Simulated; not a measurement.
InSiNH3OF at 2 levels of theory: results, times and hardware

InSiNH3OF has 8 atoms, and is taken here as neutral and with spin multiplicity 1. A run at the r²SCAN-D4/def2-SVP level (101 basis functions) needed 1.9 s, on 2 threads of an Intel Xeon Platinum 8259CL (Cascade Lake).

Neighbour distances include: In–F 2.16 Å, Si–O 1.52 Å, Si–N 1.68 Å, Si–H 1.45 Å. No bond of normal length joins InF and SiNH3O, which come within 1.96 Å. Single points, run with an electronic-structure code. Hardware for each run: 2 threads of an Intel Xeon Platinum 8259CL (Cascade Lake).

Method     Basis                     Energy (hartree)  HOMO–LUMO gap (eV)  Wall time  Notes
r²SCAN-D4  def2-SVP (101 functions)  −711.02743        4.31                1.9 s      no search from other starts; core potential
HF         STO-3G (54 functions)     −6195.75031       –                   0.83 s

No ratio is drawn from the two times, since the runs differ in settings.

The r²SCAN-D4/def2-SVP run was launched with:
    dft run input.yaml --threads 2 --pin off --max-ram 4350MiB --events-out events.jsonl --progress --plain --runs-dir runs

Each time is the wall time of a single run on a host shared with other jobs, which makes it rough. The times of the program are those of a development build of December 2026. Unless noted, its times include a search for a lower state from other starts. The results hold for the settings shown, and need not be converged.
